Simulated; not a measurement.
How long does CCSD(T) take for C3H8ClGaSi2?

C3H8ClGaSi2 has 15 atoms, and is taken here as neutral and with spin multiplicity 1. A run at the CCSD(T)/def2-TZVPP level (379 basis functions) needed 12 s, on one NVIDIA H100 GPU and 2 threads of an AMD EPYC 7R13 (Zen 3).

Neighbour distances include: Ga–Cl 2.13 Å, Ga–C 1.97 to 2.32 Å, Si–Si 2.34 Å, Si–C 1.85 Å. Single points, run with an electronic-structure code. Hardware for each run: one NVIDIA H100 GPU and 2 threads of an AMD EPYC 7R13 (Zen 3).

Method        Basis                       Energy (hartree)  Correlation energy (hartree)  HOMO–LUMO gap (eV)  Dipole (D)  Wall time  Notes
LDA           def2-TZVPP (379 functions)  −3075.30190       –                             3.85                –           2.6 s
revPBE-D4     def2-TZVPP (379 functions)  −3082.91564       –                             4.01                –           2.6 s
B97M-V        def2-TZVPP (379 functions)  −3082.62651       –                             4.39                –           4.0 s
r²SCAN-D4     def2-TZVPP (379 functions)  −3083.09315       –                             4.37                2.10        3.8 s      also forces
CAM-B3LYP-D4  def2-TZVPP (379 functions)  −3083.33714       –                             8.26                –           3.1 s
HSE06-D4      def2-TZVPP (379 functions)  −3082.44593       –                             5.21                –           3.4 s
PBE0-D4       def2-TZVPP (379 functions)  −3082.47511       –                             5.98                –           2.9 s
PBE-QIDH      def2-TZVPP (379 functions)  −3081.85211       –                             –                   –           3.4 s      27 frozen orbitals
MP2           def2-QZVPP (710 functions)  −3080.49239       −1.45568                      –                   –           9.0 s      27 frozen orbitals
RPA@PBE       def2-TZVPP (379 functions)  −3080.77811       −1.92276                      –                   –           3.0 s      27 frozen orbitals
CCSD(T)       def2-TZVPP (379 functions)  −3080.22399       −1.26211                      –                   –           12 s       27 frozen orbitals

No ratio to LDA/def2-TZVPP is drawn for the higher levels, because of different settings or a GPU on a shared host.

The CCSD(T)/def2-TZVPP run was launched with:
    dft run in.yaml --threads 2 --pin off --events-out ev --progress --plain --max-ram 22528MiB --backend cuda --devices 0, --max-vram 18GiB

Each time is the wall time of a single run on a shared host, where other jobs can slow it. Other jobs may have used the GPU too. The program was a development build of December 2026, and later builds may differ in speed. Unless noted, its times include a search for a lower state from other starts. The results hold for the settings shown, and need not be converged.
